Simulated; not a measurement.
How long does CCSD(T) take for SiNH2OF?

SiNH2OF (SMILES N=[Si](O)F) has 6 atoms, and is taken here as neutral and with spin multiplicity 1. A run at the CCSD(T)/def2-TZVPP level (163 basis functions) needed 59 s, on 1 thread of an Arm Neoverse V1. Every run below took under a minute.

Neighbour distances include: Si–F 1.59 Å, Si–O 1.64 Å, Si–N 1.59 Å, O–H 0.97 Å. Single points, computed with an electronic-structure code. Hardware for each run: 1 thread of an Arm Neoverse V1.

Method   Basis                       Energy (hartree)  Correlation energy (hartree)  HOMO–LUMO gap (eV)  Dipole (D)  Wall time  Notes
PBE0     def2-TZVPD (178 functions)  −520.35526        –                             6.25                3.37        6.3 s      also forces
CCSD(T)  def2-TZVPP (163 functions)  −519.89538        −0.84674                      –                   –           59 s       8 frozen orbitals

No cost ratio is given, since the runs differ in settings.

Another geometry was used too. Neighbour distances include: Si–F 1.58 Å, Si–O 1.61 Å, Si–N 1.61 Å, O–H 0.95 Å. Single point, computed with an electronic-structure code. Settings: def2-SVP (70 functions); no search from other starts. r²SCAN-D4 took 1.7 s on 1 thread of an Arm Neoverse V1. Result: energy −520.17230 hartree.

The CCSD(T)/def2-TZVPP run was launched with:
    dft run input.yaml --threads 1 --pin off --max-ram 2610MiB --events-out events.jsonl --progress --plain --runs-dir runs

Each time is the wall time of a single run on a shared host, where other jobs can slow it. The program was a development build of December 2026, and later builds may differ in speed. Unless noted, its times include a search for a lower state from other starts. The results hold for the settings shown, and need not be converged.
